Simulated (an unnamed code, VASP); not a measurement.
What PBE cost for CuO

The system is a crystal of composition CuO.

Starting cell: 4 atoms, space group C2/c, edges of 2.939, 2.939 and 5.161 Å, angles of 91.8°, 91.8° and 87.4°, 11.12 Å³ per atom. Relaxations of cell and atoms, run with the unnamed code.

Method    Basis        k mesh   Relaxed volume (Å³/atom)  Gap (eV)  Net moment (μB)  Wall time  Hardware                             Notes
PBE       PAW, 420 eV  14×14×8  11.20                     none      –                5.4 min    1 thread, Arm Neoverse V1            no spin polarisation; also fields on a grid
PBEsol    PAW, 420 eV  14×14×8  10.66                     none      –                9.1 min    1 thread, AMD EPYC 7R43 (Zen 3)      no spin polarisation; also fields on a grid
r²SCAN+U  PAW, 500 eV  12×12×8  10.84                     0.34      2.00             23 min     1 thread, virtual AMD Turin (Zen 5)  U = 4 eV on Cu; spin-polarised; also populations

No ratio to PBE is drawn for r²SCAN+U, since the runs differ in hardware and settings.

Another cell: 4 atoms, space group C2/c, edges of 2.902, 2.902 and 5.130 Å, angles of 97.5°, 97.5° and 72.4°, 10.16 Å³ per atom. Single points with forces, stress and populations, computed with VASP 6.6.1. Settings: plane waves to 520 eV with PAW (Cu, O); spin-polarised.

Method  k mesh  Gap (eV)  Pressure (GPa)  Largest force (eV/Å)  Net moment (μB)  Notes
PBE+U   8×8×4   none      5.4             0.079                 1.99             U = 4 eV on Cu
HSE06   5×5×3   2.16      2.7             0.057                 2.00

Each step of the HSE06 run was launched with:
    mpirun -np 1 vasp_std > vasp.out

Each time is the wall time of a single run on a host shared with other jobs, which makes it rough. The times of the unnamed code are those of a development build of December 2026. With spin, its times can include a search for a lower state. Gaps are read on the k mesh, which can miss the band edges. Some runs may not have reached the lowest state. Results belong to these settings; their convergence is not shown here.
